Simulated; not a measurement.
# C5H6CuNO at 8 levels of theory: results, times and hardware

C5H6CuNO has 14 atoms, and is taken here with a charge of +1 and with spin multiplicity 2. A run at the CCSD(T)/def2-TZVPP level (365 basis functions) finished in 4.0 min, on one NVIDIA H100 GPU and 2 threads of an AMD EPYC 7R13 (Zen 3).

Neighbour distances include: Cu–O 1.78 Å, Cu–N 1.88 Å, C–N 1.34 Å, C–C 1.38 Å. Single points, computed with an electronic-structure code. Settings: unrestricted. Hardware for each run: one NVIDIA H100 GPU and 2 threads of an AMD EPYC 7R13 (Zen 3).

| Method | Basis | Energy (hartree) | Correlation energy (hartree) | Wall time | Notes |
| --- | --- | --- | --- | --- | --- |
| PBE-D4 | def2-TZVPP (365 functions) | −1963.91516 | – | 15 s |  |
| r²SCAN-D4 | def2-TZVPP (365 functions) | −1964.34970 | – | 18 s |  |
| B3LYP-D4 | def2-TZVPP (365 functions) | −1964.60416 | – | 11 s |  |
| PBE0-D4 | def2-TZVPP (365 functions) | −1963.91637 | – | 15 s |  |
| ωB97M-V | def2-TZVPP (365 functions) | −1964.31355 | – | 21 s |  |
| B2PLYP | def2-TZVPP (365 functions) | −1963.96877 | – | 18 s | 16 frozen orbitals |
| MP2 | def2-QZVPP (679 functions) | −1962.81081 | −1.72115 | 52 s | 16 frozen orbitals |
| CCSD(T) | def2-TZVPP (365 functions) | −1962.72690 | −1.69415 | 4.0 min | 16 frozen orbitals |

No ratio to PBE-D4/def2-TZVPP is drawn for the higher levels, because of different settings or searches for a lower state.

The CCSD(T)/def2-TZVPP run was launched with `dft run in.yaml --threads 2 --pin off --events-out ev --progress --plain --max-ram 22528MiB --backend cuda --devices 0, --max-vram 18GiB`.

Times are wall-clock times, each measured once on a host shared with other jobs, which makes it rough. Other jobs may have used the GPU too. The times of the program are those of a development build of December 2026. Unless noted, its times include a search for a lower state from other starts. The results hold for the settings shown, and need not be converged.
